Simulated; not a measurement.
# How long does r²SCAN take for CdZn2Se3?

The system is a crystal of composition CdZn2Se3. A run at the r²SCAN level (6 atoms, 6×6×4 k mesh) needed 25 s, on 1 thread of an Intel Xeon 6975P-C (Granite Rapids), building on an earlier run.

Cell: 6 atoms, space group P3m1, edges of 4.154, 4.154 and 10.253 Å, angles of 90°, 90° and 120°, 25.53 Å³ per atom. Single points, run with an electronic-structure code. Settings: a 6×6×4 k mesh; no spin polarisation. Each run used 1 thread of an Intel Xeon 6975P-C (Granite Rapids).

| Method | Basis | Gap (eV) | Pressure (GPa) | Largest force (eV/Å) | Wall time | Notes |
| --- | --- | --- | --- | --- | --- | --- |
| PBE | PAW, 420 eV | 0.70 | 0.0 | 0.008 | 1.7 min | also forces, stress, bands on a path, DOS, Bader charges and populations |
| r²SCAN | PAW, 500 eV | 1.22 | – | – | 25 s | started from an earlier run; also analysis of states |

No ratio is drawn from the two times, since the runs differ in settings.

The r²SCAN run was launched with `dft run input.yaml --threads 1 --pin off --max-ram 2560MiB --backend cpu --events-out ev --progress --plain --runs-dir out`.

Times are wall-clock times, each measured once on a shared host, where other jobs can slow it. The program was a development build of December 2026, and later builds may differ in speed. Gaps are read on the k mesh, which can miss the band edges. The results hold for the settings shown, and need not be converged.
